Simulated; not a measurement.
# The cost of calculations on PtCl2

The system is a crystal of composition PtCl2. A run at the r²SCAN level (3 atoms, 12×12×6 k mesh) finished in 21 s, on 1 thread of an Arm Neoverse V2. Every run below took under a minute.

Cell: 3 atoms, space group P-3m1, edges of 3.789, 3.789 and 6.518 Å, angles of 90°, 90° and 120°, 27.01 Å³ per atom. Single points with forces and stress, computed with an electronic-structure code. Settings: a 12×12×6 k mesh; no spin polarisation. Each run used 1 thread of an Arm Neoverse V2.
- PBE (plane waves to 420 eV with PAW): 6.9 s; no gap, pressure −1.2 GPa, largest force 0.314 eV/Å
- r²SCAN (plane waves to 500 eV with PAW; also fields on a grid): 21 s; no gap, pressure −2.5 GPa, largest force 0.375 eV/Å

No cost ratio is given, since the runs differ in settings.

The r²SCAN run was launched with `dft run input.yaml --threads 1 --pin off --max-ram 2560MiB --backend cpu --events-out ev --progress --plain --runs-dir out`.

Times are wall-clock times, each measured once on a host shared with other jobs, which makes it rough. The times of the program are those of a development build of December 2026. Results belong to these settings; their convergence is not shown here.
